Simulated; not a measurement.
# C4H2BrNO2 at 2 levels of theory: results, times and hardware

C4H2BrNO2 (SMILES O=Cc1ncc(Br)o1) has 10 atoms, and is taken here as neutral and with spin multiplicity 3, which need not be its ground state. A run at the CCSD(T)/def2-SVP level (140 basis functions) finished in 4.0 min, on 4 threads of an Arm Neoverse V1.

Neighbour distances include: C–Br 1.85 Å, C–O 1.30 to 1.38 Å, C–N 1.34 to 1.36 Å, C–C 1.38 to 1.40 Å. Single points, computed with an electronic-structure code. Settings: unrestricted. Each one ran with 4 threads of an Arm Neoverse V1.

| Method | Basis | Energy (hartree) | Correlation energy (hartree) | Wall time | Notes |
| --- | --- | --- | --- | --- | --- |
| MP2 | def2-TZVPP (293 functions) | −2930.70792 | −1.44890 | 67 s | 16 frozen orbitals |
| CCSD(T) | def2-SVP (140 functions) | −2929.79510 | −1.27179 | 4.0 min | 16 frozen orbitals |

No cost ratio is given, since the runs differ in settings. ⟨S²⟩ of the unrestricted determinant reaches 2.37, against 2.00 for a pure spin state.

The CCSD(T)/def2-SVP run was launched with `dft run input.yaml --threads 4 --pin off --max-ram 7830MiB --events-out events.jsonl --progress --plain --runs-dir runs`.

Times are wall-clock times, each measured once on a host shared with other jobs, which makes it rough. The times of the program are those of a development build of December 2026. Unless noted, its times include a search for a lower state from other starts. Results belong to these settings; their convergence is not shown here.
